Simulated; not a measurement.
# The cost of calculations on C3H6FInO

C3H6FInO has 12 atoms, and is taken here with a charge of +1 and with spin multiplicity 2. A run at the B2PLYP/x2c-TZVPPall level (299 basis functions) finished in 68 s, on 4 threads of an Arm Neoverse V2. Every run below took under five minutes.

Neighbour distances include: In–C 2.29 Å, C–F 1.36 Å, C–O 1.72 Å, C–C 1.44 Å. No bond of normal length joins C3H5FInO and H, which come within 1.56 Å. The geometry need not be a minimum. Single point with forces, run with an electronic-structure code. Settings: ANO-RCC-VTZP (302 functions); unrestricted. PBE took 92 s on 4 threads of an Arm Neoverse V2. Result: energy −6172.67933 hartree.

Another geometry was used too. Neighbour distances include: In–C 2.33 Å, C–F 1.48 Å, C–O 1.44 Å, C–C 1.40 to 1.56 Å. The geometry need not be a minimum. Single point, computed with an electronic-structure code. Settings: x2c-TZVPPall (299 functions); unrestricted. B2PLYP (23 frozen orbitals) took 68 s on 4 threads of an Arm Neoverse V2. Result: energy −6173.13130 hartree.

The B2PLYP/x2c-TZVPPall run was launched with `dft run in.yaml --threads 4 --pin off --events-out ev --progress --plain --max-ram 10444MiB`.

Each time is the wall time of a single run on a host shared with other jobs, which makes it rough. The times of the program are those of a development build of December 2026. Unless noted, its times include a search for a lower state from other starts. Results belong to these settings; their convergence is not shown here.
